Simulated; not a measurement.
# What r²SCAN and CCSD(T) cost for C5H8ClFO

C5H8ClFO (SMILES FC1OCCC1CCl) has 16 atoms, and is taken here as neutral and with spin multiplicity 1. A run at the CCSD(T)/def2-SVP level (156 basis functions) needed 55 s, on 4 threads of an Arm Neoverse V1.

Neighbour distances include: C–Cl 1.79 Å, C–F 1.38 Å, C–O 1.37 to 1.43 Å, C–C 1.51 to 1.53 Å. Single points, computed with an electronic-structure code. Each one ran with 4 threads of an Arm Neoverse V1.

| Method | Basis | Energy (hartree) | Correlation energy (hartree) | Wall time | Notes |
| --- | --- | --- | --- | --- | --- |
| MP2 | def2-TZVPP (371 functions) | −829.47000 | −1.51064 | 12 s | 12 frozen orbitals |
| CCSD(T) | def2-SVP (156 functions) | −828.66409 | −1.29148 | 55 s | 12 frozen orbitals |

No ratio is drawn from the two times, since the runs differ in settings.

Another geometry was used too. Neighbour distances include: C–Cl 1.78 Å, C–F 1.39 Å, C–O 1.37 to 1.43 Å, C–C 1.52 to 1.54 Å. Single point, computed with an electronic-structure code. Settings: def2-SVP (156 functions); no search from other starts. r²SCAN-D4 took 2.4 s on 4 threads of an Arm Neoverse V1. Result: energy −829.96933 hartree.

The CCSD(T)/def2-SVP run was launched with `dft run input.yaml --threads 4 --pin off --max-ram 7830MiB --events-out events.jsonl --progress --plain --runs-dir runs`.

Each time is the wall time of a single run on a host shared with other jobs, which makes it rough. The times of the program are those of a development build of December 2026. Unless noted, its times include a search for a lower state from other starts. Results belong to these settings; their convergence is not shown here.
